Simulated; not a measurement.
How long does r²SCAN take for CH2AgBrGe?

CH2AgBrGe (SMILES [Br][Ge][CH2][Ag]) has 6 atoms, and is taken here as neutral and with spin multiplicity 1. A run at the r²SCAN-D4/def2-SVP level (119 basis functions) took 2.9 s, on 2 threads of an Arm Neoverse V1.

Neighbour distances: Ge–Br 2.38 Å, Ag–C 2.16 Å, Ge–C 2.03 Å, C–H 1.10 Å. Single points, run with an electronic-structure code. Each one ran with 2 threads of an Arm Neoverse V1.

Method     Basis                     Energy (hartree)  Wall time  Notes
r²SCAN-D4  def2-SVP (119 functions)  −4836.84210       2.9 s      no search from other starts; core potential
HF         STO-3G (70 functions)     −9781.49760       2.1 s

No ratio is drawn from the two times, since the runs differ in settings.

The r²SCAN-D4/def2-SVP run was launched with:
    dft run input.yaml --threads 2 --pin off --max-ram 4350MiB --events-out events.jsonl --progress --plain --runs-dir runs

Each time is the wall time of a single run on a host shared with other jobs, which makes it rough. The program was a development build of December 2026, and later builds may differ in speed. Unless noted, its times include a search for a lower state from other starts. The results hold for the settings shown, and need not be converged.
